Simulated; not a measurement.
How long does CCSD(T) take for CH4BFTeZn?

CH4BFTeZn (SMILES [CH3][Zn][Te]BF) has 9 atoms, and is taken here as neutral and with spin multiplicity 1. A run at the CCSD(T)/def2-SVP level (119 basis functions) needed 14 s, on 4 threads of an Arm Neoverse V2.

Neighbour distances include: Zn–Te 2.51 Å, B–Te 2.15 Å, Zn–C 1.94 Å, B–F 1.33 Å. Single points, computed with an electronic-structure code. Settings: core potential. Each run used 4 threads of an Arm Neoverse V2.

Method     Basis                       Energy (hartree)  Correlation energy (hartree)  HOMO–LUMO gap (eV)  Dipole (D)  Wall time  Notes
LDA        def2-TZVPP (263 functions)  −2208.21622       –                             3.82                –           1.5 s
BLYP-D4    def2-TZVPP (263 functions)  −2212.80018       –                             3.86                –           2.6 s
B97M-V     def2-TZVPP (263 functions)  −2212.40175       –                             4.32                –           12 s
r²SCAN-D4  def2-TZVPP (263 functions)  −2212.80693       –                             4.41                1.30        6.5 s      also forces
HSE06-D4   def2-TZVPP (263 functions)  −2212.37140       –                             4.97                –           4.5 s
LC-ωPBE    def2-TZVPP (263 functions)  −2212.49568       –                             10.23               –           3.2 s
PBE0-D4    def2-TZVPP (263 functions)  −2212.38326       –                             5.73                –           4.4 s
B2PLYP     def2-TZVPP (263 functions)  −2212.22387       –                             –                   –           8.0 s      16 frozen orbitals
MP2        def2-TZVPP (263 functions)  −2210.79140       −1.49731                      –                   –           5.5 s      16 frozen orbitals
RPA@PBE    def2-TZVPP (263 functions)  −2211.27927       −2.07079                      –                   –           8.0 s      16 frozen orbitals
CCSD(T)    def2-SVP (119 functions)    −2209.71462       −0.87124                      –                   –           14 s       16 frozen orbitals

At the same numerical settings on the same kind of machine, B2PLYP/def2-TZVPP took about 5.3 times as long as LDA/def2-TZVPP, MP2/def2-TZVPP about 3.7 times and RPA@PBE/def2-TZVPP about 5.3 times. No ratio to LDA/def2-TZVPP is drawn for r²SCAN-D4/def2-TZVPP or CCSD(T)/def2-SVP, since the runs differ in settings.

The CCSD(T)/def2-SVP run was launched with:
    dft run in.yaml --threads 4 --pin off --events-out ev --progress --plain --max-ram 10444MiB

Each time is the wall time of a single run on a host shared with other jobs, which makes it rough. The times of the program are those of a development build of December 2026. Unless noted, its times include a search for a lower state from other starts. The results hold for the settings shown, and need not be converged.
